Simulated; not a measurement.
# What PBE and CCSD(T) cost for CH6GeO2Si

CH6GeO2Si has 11 atoms, and is taken here as neutral and with spin multiplicity 1. A run at the CCSD(T)/def2-TZVPP level (267 basis functions) finished in 5.6 min, on 4 threads of an Arm Neoverse V2. Every run below took under ten minutes.

Neighbour distances include: Ge–C 1.99 Å, Si–O 1.67 Å, Si–C 2.16 Å, C–O 1.44 Å. Single points, computed with an electronic-structure code. Hardware for each run: 4 threads of an Arm Neoverse V2.

| Method | Basis | Energy (hartree) | Correlation energy (hartree) | HOMO–LUMO gap (eV) | Dipole (D) | Wall time | Notes |
| --- | --- | --- | --- | --- | --- | --- | --- |
| PBE-D4 | def2-TZVPP (267 functions) | −2558.09873 | – | 4.44 | 0.58 | 3.2 s | also forces |
| r²SCAN-D4 | def2-TZVPP (267 functions) | −2558.64395 | – | 5.10 | 0.57 | 7.0 s | also forces |
| PBE0-D4 | def2-TZVPP (267 functions) | −2558.18664 | – | 6.71 | – | 4.1 s |  |
| ωB97M-V | def2-TZVPP (267 functions) | −2558.57084 | – | 10.73 | 0.46 | 15 s | also forces |
| ωB97X-V | def2-TZVPP (267 functions) | −2558.47984 | – | 11.14 | – | 10 s |  |
| B2PLYP | def2-TZVPP (267 functions) | −2558.15180 | – | – | – | 7.5 s | 17 frozen orbitals |
| MP2 | def2-QZVPP (510 functions) | −2556.90225 | −1.33266 | – | – | 32 s | 17 frozen orbitals |
| CCSD(T) | def2-TZVPP (267 functions) | −2556.59143 | −1.08230 | – | – | 5.6 min | 17 frozen orbitals |

With matching settings and hardware, r²SCAN-D4/def2-TZVPP took about 2.2 times as long as PBE-D4/def2-TZVPP, and ωB97M-V/def2-TZVPP about 4.8 times. No ratio to PBE-D4/def2-TZVPP is drawn for the other higher levels, since the runs differ in settings.

The CCSD(T)/def2-TZVPP run was launched with `dft run in.yaml --threads 4 --pin off --events-out ev --progress --plain --max-ram 10444MiB`.

Each time is the wall time of a single run on a host shared with other jobs, which makes it rough. The times of the program are those of a development build of December 2026. Unless noted, its times include a search for a lower state from other starts. Results belong to these settings; their convergence is not shown here.
